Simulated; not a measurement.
Timings for AlBSiF2: HF and r²SCAN

AlBSiF2 (SMILES [F][Al-]1([F])[B]=[Si+]1) has 5 atoms, and is taken here as neutral and with spin multiplicity 1. A run at the r²SCAN-D4/def2-SVP level (78 basis functions) took 5.4 s, on 1 thread of an AMD EPYC (Zen 3). Every run below took under ten seconds.

Neighbour distances: Al–Si 2.66 Å, Al–F 1.67 to 1.68 Å, B–Si 1.80 Å, Al–B 2.00 Å. Single points, run with an electronic-structure code. Each run used 1 thread of an AMD EPYC (Zen 3).

Method     Basis                    Energy (hartree)  HOMO–LUMO gap (eV)  Wall time  Notes
r²SCAN-D4  def2-SVP (78 functions)  −755.93371        0.17                5.4 s      no search from other starts
HF         STO-3G (33 functions)    −744.89575        –                   1.1 s

No cost ratio is given, since the runs differ in settings.

The r²SCAN-D4/def2-SVP run was launched with:
    dft run input.yaml --threads 1 --pin off --max-ram 2610MiB --events-out events.jsonl --progress --plain --runs-dir runs

Times are wall-clock times, each measured once on a host shared with other jobs, which makes it rough. The times of the program are those of a development build of December 2026. Unless noted, its times include a search for a lower state from other starts. Results belong to these settings; their convergence is not shown here.
